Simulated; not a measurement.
# What PBE and r²SCAN cost for ZrAu3

The system is a crystal of composition ZrAu3. A relaxation of cell and atoms at the r²SCAN level (8 atoms, 8×6×8 k mesh) finished in 3.2 min, on 1 thread of an AMD EPYC 9R45 (Zen 5). Every run below took under ten minutes.

Starting cell: 8 atoms, space group Pmmn, edges of 4.855, 6.121 and 4.917 Å, angles of 90°, 18.27 Å³ per atom. Relaxations of cell and atoms, run with an electronic-structure code. Settings: an 8×6×8 k mesh; no spin polarisation.
- PBE (plane waves to 420 eV with PAW): 6.4 min on 1 thread of an Arm Neoverse V2; relaxed volume 18.62 Å³/atom, no gap
- PBEsol (plane waves to 420 eV with PAW; also fields on a grid): 3.7 min on 2 threads of an Intel Xeon Platinum 8375C (Ice Lake); relaxed volume 17.77 Å³/atom, no gap
- r²SCAN (plane waves to 500 eV with PAW): 3.2 min on 1 thread of an AMD EPYC 9R45 (Zen 5); relaxed volume 18.27 Å³/atom, no gap

No ratio to PBE is drawn for r²SCAN, since the runs differ in hardware and settings.

The r²SCAN run was launched with `dft run input.yaml --threads 1 --pin off --max-ram 2560MiB --backend cpu --events-out ev --progress --plain --runs-dir out`.

Each time is the wall time of a single run on a shared host, where other jobs can slow it. The times of the program are those of a development build of December 2026. Results belong to these settings; their convergence is not shown here.
